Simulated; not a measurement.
# The cost of calculations on KMgI3

The system is a crystal of composition KMgI3. A relaxation of cell and atoms at the r²SCAN+rVV10 level (5 atoms, 6×6×6 k mesh) finished in 3.5 min, on 2 threads of an Intel Xeon Platinum 8488C (Sapphire Rapids).

Starting cell: 5 atoms, space group R3m, edges of 11.177 Å, angles of 22.8°, 36.71 Å³ per atom. Relaxation of cell and atoms, run with an electronic-structure code. Further output: fields on a grid. Settings: plane waves to 500 eV with PAW; a 6×6×6 k mesh; no spin polarisation. r²SCAN+rVV10 took 3.5 min on 2 threads of an Intel Xeon Platinum 8488C (Sapphire Rapids). Result: relaxed volume 36.98 Å³/atom, gap 1.63 eV.

Starting cell: 5 atoms, space group R3m, edges of 11.588 Å, angles of 23°, 41.74 Å³ per atom. Relaxation of cell and atoms, run with an electronic-structure code. Settings: plane waves to 420 eV with PAW; a 6×6×6 k mesh; no spin polarisation. PBEsol took 96 s on 2 threads of an Intel Xeon Platinum 8488C (Sapphire Rapids). Result: relaxed volume 36.71 Å³/atom, gap 1.27 eV.

The r²SCAN+rVV10 run was launched with `dft run input.yaml --threads 2 --pin off --max-ram 2211MiB --backend cpu --events-out ev --progress --plain --runs-dir out`.

Each time is the wall time of a single run on a shared host, where other jobs can slow it. The times of the program are those of a development build of December 2026. Gaps are read on the k mesh, which can miss the band edges. The results hold for the settings shown, and need not be converged.
